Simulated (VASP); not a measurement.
# How long does r²SCAN take for Fe?

The system is a periodic cell of composition Fe. A run at the r²SCAN level (3 atoms, 6×6×2 k mesh) took 11 min in VASP, with 1 MPI rank on an Intel Xeon Platinum 8488C (Sapphire Rapids).

Cell: 2 atoms, edges of 2.830 Å, angles of 90°, 11.33 Å³ per atom. Single point with forces, stress and populations, run with VASP 6.6.1. Settings: plane waves to 600 eV with PAW (Fe); a 6×6×6 k mesh; spin-polarised. PBE took 42 s with 1 MPI rank on an AMD EPYC 7R13 (Zen 3). Result: no gap, pressure −0.8 GPa, largest force 0.210 eV/Å, net moment 4.24 μB.

Another cell: 3 atoms, edges of 3.289, 3.289 and 8.332 Å, angles of 101.3°, 101.3° and 60°, 25.35 Å³ per atom. Single point with forces, stress and populations, computed with VASP 6.6.1. Settings: plane waves to 520 eV with PAW (Fe); a 6×6×2 k mesh; spin-polarised. r²SCAN took 11 min with 1 MPI rank on an Intel Xeon Platinum 8488C (Sapphire Rapids). Result: no gap, pressure −22.1 GPa, net moment 10.11 μB.

The time of r²SCAN includes a first step with PBE, which took 57 s.

Each step of the r²SCAN run was launched with `mpirun -np 1 vasp_std > vasp.out`.

Each time is the wall time of a single run on a shared host, where other jobs can slow it. The results hold for the settings shown, and need not be converged.
